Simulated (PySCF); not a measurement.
# The cost of calculations on CH5Al

CH5Al has 7 atoms, and is taken here with a charge of −1 and with spin multiplicity 2. A run at the CCSD(T)/ma-def2-TZVP level (106 basis functions) took 81 s in PySCF, on 1 thread of an Intel Xeon at 2.8 GHz. Every run below took under five minutes.

Neighbour distances: Al–C 1.96 Å, Al–H 1.59 Å, C–H 1.10 Å. Single points, computed with PySCF 2.14.0 (with in-house routines). Settings: ma-def2-TZVP (106 functions); unrestricted. Each one ran with 1 thread of an Intel Xeon at 2.8 GHz.

| Method | Energy (hartree) | Correlation energy (hartree) | Wall time | Notes |
| --- | --- | --- | --- | --- |
| HF | −282.68051 | – | 0.56 s | density fitting |
| B3LYP-D3(BJ) | −283.58390 | – | 2.4 s | density fitting |
| MP2 | −282.94807 | −0.26753 | 2.9 s | 6 frozen orbitals |
| CCSD(T) | −282.99525 | −0.31471 | 81 s | 6 frozen orbitals |

No ratio to HF is drawn for B3LYP-D3(BJ), MP2 or CCSD(T), because of different settings or a very short run. The highest filled level lies above zero in at least one run, where the extra charge is then held only by the finite basis. MP2 gives 85 % of the correlation energy of CCSD(T). The T1 diagnostic reaches 0.047, so coupled cluster is less dependable here than usual.

Each time is the wall time of a single run on a host shared with other jobs, which makes it rough. The results hold for the settings shown, and need not be converged.
